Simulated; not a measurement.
# What HF and r²SCAN cost for C3H7ClMgO

C3H7ClMgO has 13 atoms, and is taken here as neutral and with spin multiplicity 3, which need not be its ground state. A run at the r²SCAN-D4/def2-SVP level (127 basis functions) needed 5.1 s, on 2 threads of an Intel Xeon Platinum 8375C (Ice Lake). Every run below took under ten seconds.

Neighbour distances include: Mg–Cl 2.60 Å, C–Cl 1.75 Å, Mg–O 2.08 Å, Mg–C 2.26 Å. Single points, run with an electronic-structure code. Settings: unrestricted. Each run used 2 threads of an Intel Xeon Platinum 8375C (Ice Lake).

| Method | Basis | Energy (hartree) | Wall time | Notes |
| --- | --- | --- | --- | --- |
| r²SCAN-D4 | def2-SVP (127 functions) | −853.33376 | 5.1 s | no search from other starts |
| HF | STO-3G (45 functions) | −841.67011 | 0.55 s |  |

No ratio is drawn from the two times, since the runs differ in settings.

The r²SCAN-D4/def2-SVP run was launched with `dft run input.yaml --threads 2 --pin off --max-ram 6090MiB --events-out events.jsonl --progress --plain --runs-dir runs`.

Each time is the wall time of a single run on a shared host, where other jobs can slow it. The times of the program are those of a development build of December 2026. Unless noted, its times include a search for a lower state from other starts. Results belong to these settings; their convergence is not shown here.
